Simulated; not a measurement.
Timings for TaO4: PBE, CCSD(T) and more

TaO4 has 5 atoms, and is taken here as neutral and with spin multiplicity 2. A run at the CCSD(T)/def2-TZVP level (164 basis functions) finished in 8.3 min, on 4 threads of an Arm Neoverse V1, building on an earlier run. Every run below took under ten minutes.

Neighbour distances: Ta–O 1.75 to 2.18 Å, O–O 1.33 Å. Single points, computed with an electronic-structure code. Settings: unrestricted; no search from other starts; core potential. Each run used 4 threads of an Arm Neoverse V1.

Method      Basis                      Energy (hartree)  Correlation energy (hartree)  Dipole (D)  Wall time  Notes
PBE-D4      def2-TZVP (164 functions)  −357.81819        –                             4.71        2.7 s      started from an earlier run; also forces
r²SCAN-D4   def2-TZVP (164 functions)  −357.95826        –                             –           5.5 s      started from an earlier run
HF          def2-TZVP (164 functions)  −355.93761        –                             –           3.7 s      started from an earlier run
HSE06-D4    def2-SVPD (127 functions)  −357.35385        –                             5.02        3.6 s      also forces
PBE0-D4     def2-TZVP (164 functions)  −357.72707        –                             –           3.3 s      started from an earlier run
r²SCANh-D4  def2-TZVP (164 functions)  −357.90500        –                             –           6.0 s      started from an earlier run
PBE-QIDH    def2-TZVP (164 functions)  −357.56630        –                             –           6.5 s      4 frozen orbitals; started from an earlier run
RPA@PBE     def2-TZVP (164 functions)  −357.71809        −1.88144                      –           5.5 s      4 frozen orbitals; started from an earlier run
CCSD(T)     def2-TZVP (164 functions)  −357.25858        −1.32098                      –           8.3 min    4 frozen orbitals; started from an earlier run

No ratio to PBE-D4/def2-TZVP is drawn for the higher levels, since the runs differ in settings.

Neighbour distances at the start: Ta–O 1.76 to 2.20 Å, O–O 1.34 Å. Geometry optimisations, run with an electronic-structure code. Settings: unrestricted; core potential.

Method     Basis                       Energy (hartree)  Dipole (D)  Wall time  Hardware
PBE-D4     def2-SVP (88 functions)     −357.44117        4.79        19 s       2 threads, Intel Xeon at 2.7 GHz
r²SCAN-D4  def2-TZVPP (180 functions)  −357.96397        4.64        25 s       4 threads, Intel Xeon Platinum 8488C (Sapphire Rapids)
B3LYP-D4   def2-TZVPP (180 functions)  −358.08408        4.33        25 s       4 threads, Intel Xeon Platinum 8488C (Sapphire Rapids)

No ratio to PBE-D4/def2-SVP is drawn for r²SCAN-D4/def2-TZVPP or B3LYP-D4/def2-TZVPP, since the runs differ in hardware and settings.

The CCSD(T)/def2-TZVP run was launched with:
    dft run in.yaml --threads 4 --pin off --events-out ev --progress --plain --max-ram 4787MiB

Times are wall-clock times, each measured once on a shared host, where other jobs can slow it. The program was a development build of December 2026, and later builds may differ in speed. Unless noted, its times include a search for a lower state from other starts. Results belong to these settings; their convergence is not shown here.
